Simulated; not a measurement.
# How long does r²SCAN take for CH7FN2Si?

CH7FN2Si (SMILES CN(N)[SiH2]F) has 12 atoms, and is taken here as neutral and with spin multiplicity 1. A run at the r²SCAN-D4/def2-SVP level (109 basis functions) needed 2.1 s, on 2 threads of an Arm Neoverse V1. Every run below took under ten seconds.

Neighbour distances include: Si–F 1.61 Å, Si–N 1.72 Å, N–N 1.43 Å, C–N 1.44 Å. Single points, computed with an electronic-structure code. Each run used 2 threads of an Arm Neoverse V1.
- r²SCAN-D4 (def2-SVP, 109 functions; no search from other starts): 2.1 s; energy −540.74447 hartree
- HF (STO-3G, 36 functions): 0.16 s; energy −532.59321 hartree

No ratio is drawn from the two times, since the runs differ in settings.

The r²SCAN-D4/def2-SVP run was launched with `dft run input.yaml --threads 2 --pin off --max-ram 4350MiB --events-out events.jsonl --progress --plain --runs-dir runs`.

Times are wall-clock times, each measured once on a host shared with other jobs, which makes it rough. The program was a development build of December 2026, and later builds may differ in speed. Unless noted, its times include a search for a lower state from other starts. Results belong to these settings; their convergence is not shown here.
